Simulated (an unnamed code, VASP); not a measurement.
# GeAs3P at 2 levels of theory: results, times and hardware

The system is a crystal of composition GeAs3P. A relaxation of cell and atoms at the r²SCAN+rVV10 level (5 atoms, 6×6×6 k mesh) finished in 43 min in VASP, with 1 MPI rank on an AMD EPYC (Zen 5).

Starting cell: 5 atoms, space group I-4m2, edges of 5.384 Å, angles of 125.7°, 125.7° and 80.4°, 19.88 Å³ per atom. Relaxation of cell and atoms, computed with VASP 6.6.1. Settings: plane waves to 550 eV with PAW (As, Ge_d, P); a 6×6×6 k mesh; no spin polarisation. r²SCAN+rVV10 took 43 min with 1 MPI rank on an AMD EPYC (Zen 5). Result: relaxed volume 20.23 Å³/atom, no gap.

The time of r²SCAN+rVV10 includes a first relaxation with PBE, which took 4.1 min.

Starting cell: 5 atoms, space group I-4m2, edges of 6.540 Å, angles of 138.9°, 138.9° and 59.5°, 23.94 Å³ per atom. Relaxation of cell and atoms, run with the unnamed code. Settings: plane waves to 420 eV with PAW; a 6×6×6 k mesh; no spin polarisation; PBEsol. Result: relaxed volume 19.88 Å³/atom, no gap.

Each step of the r²SCAN+rVV10 run was launched with `mpirun -np 1 vasp_std > vasp.out`.

Times are wall-clock times, each measured once on a host shared with other jobs, which makes it rough. The results hold for the settings shown, and need not be converged.
